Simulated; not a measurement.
How long does HSE06 take for NbGa63O96?

The system is a supercell of composition NbGa63O96 with a charge of +2 per cell. A run at the HSE06 level (160 atoms, 1×1×1 k mesh) needed 36 s, on one NVIDIA H100 GPU and 4 threads of an AMD EPYC 7R13 (Zen 3), building on an earlier run. Every run below took under a minute.

Cell: 160 atoms, edges of 12.456, 12.333 and 11.754 Å, angles of 90°, 103.7° and 90°, 10.96 Å³ per atom. Single points with forces, run with an electronic-structure code. Settings: no spin polarisation. Hardware for each run: one NVIDIA H100 GPU and 4 threads of an AMD EPYC 7R13 (Zen 3).

Method  Basis                         k mesh         Gap (eV)  Largest force (eV/Å)  Wall time  Notes
PBE     PAW (an earlier set), 420 eV  2×2×2 shifted  2.57      0.044                 30 s       started from an earlier run; also populations and analysis of states
r²SCAN  PAW (an earlier set), 500 eV  1×1×1          2.66      0.241                 4.0 s
HSE06   PAW (an earlier set), 420 eV  1×1×1          3.80      0.451                 36 s       started from an earlier run; also populations and analysis of states

No ratio to PBE is drawn for r²SCAN or HSE06, since the runs differ in settings.

Each time is the wall time of a single run on a shared host, where other jobs can slow it. Other jobs may have used the GPU too. The times of the program are those of a development build of December 2026. Gaps lie between the cell's highest filled and lowest empty level on the k mesh. The results hold for the settings shown, and need not be converged.
